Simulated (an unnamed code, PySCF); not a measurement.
# Timings for C2F3O2: PBE, CCSD(T) and more

C2F3O2 has 7 atoms, and is taken here with a charge of −1 and with spin multiplicity 1. A run at the CCSD(T)/def2-SVPD level (155 basis functions) needed 3.6 min in PySCF, on 2 threads of an Intel Xeon 6975P-C (Granite Rapids).

Neighbour distances: C–F 1.35 to 1.36 Å, C–O 1.24 Å, C–C 1.58 Å. Single points, run with PySCF 2.14.0. Settings: density fitting. Each one ran with 2 threads of an Intel Xeon 6975P-C (Granite Rapids).

| Method | Basis | Energy (hartree) | Correlation energy (hartree) | HOMO–LUMO gap (eV) | Wall time | Notes |
| --- | --- | --- | --- | --- | --- | --- |
| PBE-D4 | def2-TZVPPD (274 functions) | −526.00527 | – | 4.27 | 14 s |  |
| SVWN5 | def2-TZVPPD (274 functions) | −522.91677 | – | 4.59 | 10 s |  |
| r²SCAN-D4 | def2-TZVPPD (274 functions) | −526.28471 | – | 5.20 | 22 s |  |
| B3LYP-D4 | def2-TZVPPD (274 functions) | −526.52010 | – | 5.95 | 9.6 s |  |
| PBE0-D4 | def2-TZVPPD (274 functions) | −525.98923 | – | 6.45 | 9.6 s |  |
| ωB97M-V | def2-TZVPPD (274 functions) | −526.39241 | – | 9.31 | 49 s |  |
| PBE-QIDH | def2-TZVPPD (274 functions) | −525.91430 | – | – | 10 s | 7 frozen orbitals |
| MP2 | def2-TZVPPD (274 functions) | −525.60351 | −1.53177 | – | 2.8 s | 7 frozen orbitals |
| CCSD(T) | def2-SVPD (155 functions) | −524.73488 | −1.27782 | – | 3.6 min | 7 frozen orbitals |

On like hardware and at like settings, r²SCAN-D4/def2-TZVPPD took about 1.6 times as long as PBE-D4/def2-TZVPPD, ωB97M-V/def2-TZVPPD about 3.5 times and PBE-QIDH/def2-TZVPPD about 0.72 times. A ratio under one can come from fewer iterations or a quieter host. No ratio to PBE-D4/def2-TZVPPD is drawn for MP2/def2-TZVPPD or CCSD(T)/def2-SVPD, because of different settings or a very short run.

Another geometry was used too. Neighbour distances: C–F 1.35 Å, C–O 1.24 Å, C–C 1.58 Å. Single points, computed with the unnamed code. Settings: def2-TZVPPD. Each run used 4 threads of an AMD EPYC (Zen 3).

| Method | Energy (hartree) | Notes |
| --- | --- | --- |
| PBE-D4 | −526.00521 |  |
| r²SCAN-D4 | −526.28469 |  |
| ωB97M-V | −526.39240 |  |
| B2PLYP | −526.20591 | 7 frozen orbitals |

No ratio to PBE-D4 is drawn for r²SCAN-D4, ωB97M-V or B2PLYP, because of possibly different loads on the hosts.

The CCSD(T)/def2-SVPD run was launched with `python input.py`.

Each time is the wall time of a single run on a host shared with other jobs, which makes it rough. The results hold for the settings shown, and need not be converged.
